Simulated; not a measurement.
# BN2H5: results and run times by method

BN2H5 (SMILES [BH2-]1N[NH2+]1) has 8 atoms, and is taken here as neutral and with spin multiplicity 1. A run at the CCSD(T)/def2-TZVPP level (163 basis functions) took 38 s, on 1 thread of an Arm Neoverse V2. Every run below took under a minute.

Neighbour distances: N–N 1.44 Å, B–N 1.50 to 1.56 Å, N–H 1.01 to 1.02 Å, B–H 1.18 Å. Single points, computed with an electronic-structure code. Hardware for each run: 1 thread of an Arm Neoverse V2.
- r²SCAN-D4 (def2-SVP, 67 functions; no search from other starts): 1.2 s; energy −137.13391 hartree
- HF (STO-3G, 20 functions): 0.08 s; energy −134.73297 hartree

No ratio is drawn from the two times, since the runs differ in settings.

Another geometry was used too. Neighbour distances: N–N 1.47 Å, B–N 1.52 to 1.60 Å, N–H 1.02 Å, B–H 1.21 Å. Single point, computed with an electronic-structure code. Settings: def2-TZVPP (163 functions). CCSD(T) (3 frozen orbitals) took 38 s on 1 thread of an Arm Neoverse V2. Result: energy −137.09878 hartree, correlation energy −0.59294 hartree.

The CCSD(T)/def2-TZVPP run was launched with `dft run input.yaml --threads 1 --pin off --max-ram 2610MiB --events-out events.jsonl --progress --plain --runs-dir runs`.

Times are wall-clock times, each measured once on a shared host, where other jobs can slow it. The program was a development build of December 2026, and later builds may differ in speed. Unless noted, its times include a search for a lower state from other starts. The results hold for the settings shown, and need not be converged.
